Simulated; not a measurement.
# AlO3 at 2 levels of theory: results, times and hardware

The system is a crystal of composition AlO3. A run at the r²SCAN level (8 atoms, 10×8×4 k mesh) finished in 2.1 min, on 1 thread of an Intel Xeon at 2.7 GHz.

Cell: 8 atoms, space group Pmmn, edges of 2.995, 3.728 and 7.682 Å, angles of 90°, 10.72 Å³ per atom. Single points with forces, stress and populations, run with an electronic-structure code. Settings: spin-polarised. Each run used 1 thread of an Intel Xeon at 2.7 GHz.
- PBE (plane waves to 420 eV with PAW; 8×6×4 mesh): 39 s; no gap, pressure 0.0 GPa, largest force 0.018 eV/Å, net moment 2.00 μB
- r²SCAN (plane waves to 500 eV with PAW; 10×8×4 mesh): 2.1 min; no gap, pressure −4.8 GPa, largest force 0.563 eV/Å, net moment 2.00 μB

No cost ratio is given, since the runs differ in settings.

The r²SCAN run was launched with `dft run input.yaml --threads 1 --pin off --max-ram 2560MiB --backend cpu --events-out ev --progress --plain --runs-dir out`.

Each time is the wall time of a single run on a shared host, where other jobs can slow it. The times of the program are those of a development build of December 2026. With spin, its times can include a search for a lower state. Some runs may not have reached the lowest state. The results hold for the settings shown, and need not be converged.
